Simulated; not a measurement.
# CH2STe: results and run times by method

CH2STe has 5 atoms, and is taken here as neutral and with spin multiplicity 1. A run at the CCSD(T)/def2-TZVPP level (151 basis functions) finished in 52 s, on 2 threads of an Arm Neoverse V1. Every run below took under a minute.

Neighbour distances: C–Te 1.97 Å, C–S 1.70 Å, S–H 1.35 Å, C–H 1.09 Å. Single points, computed with an electronic-structure code. Settings: def2-TZVPP (151 functions); core potential. Each run used 2 threads of an Arm Neoverse V1.

| Method | Energy (hartree) | Correlation energy (hartree) | HOMO–LUMO gap (eV) | Wall time | Notes |
| --- | --- | --- | --- | --- | --- |
| PBE-D4 | −705.29930 | – | – | 2.7 s |  |
| r²SCAN-D4 | −705.57419 | – | – | 4.9 s |  |
| B3LYP-D4 | −705.63476 | – | – | 3.8 s |  |
| PBE0-D4 | −705.34460 | – | 3.21 | 4.1 s |  |
| ωB97M-V | −705.44416 | – | – | 10 s |  |
| CCSD(T) | −704.37873 | −0.83237 | – | 52 s | 10 frozen orbitals |

At the same numerical settings on the same kind of machine, r²SCAN-D4 took about 1.8 times as long as PBE-D4, ωB97M-V about 3.7 times and CCSD(T) about 19 times.

The CCSD(T) run was launched with `dft run in.yaml --threads 2 --pin off --events-out ev --progress --plain --max-ram 4352MiB`.

Times are wall-clock times, each measured once on a host shared with other jobs, which makes it rough. The program was a development build of December 2026, and later builds may differ in speed. Unless noted, its times include a search for a lower state from other starts. Results belong to these settings; their convergence is not shown here.
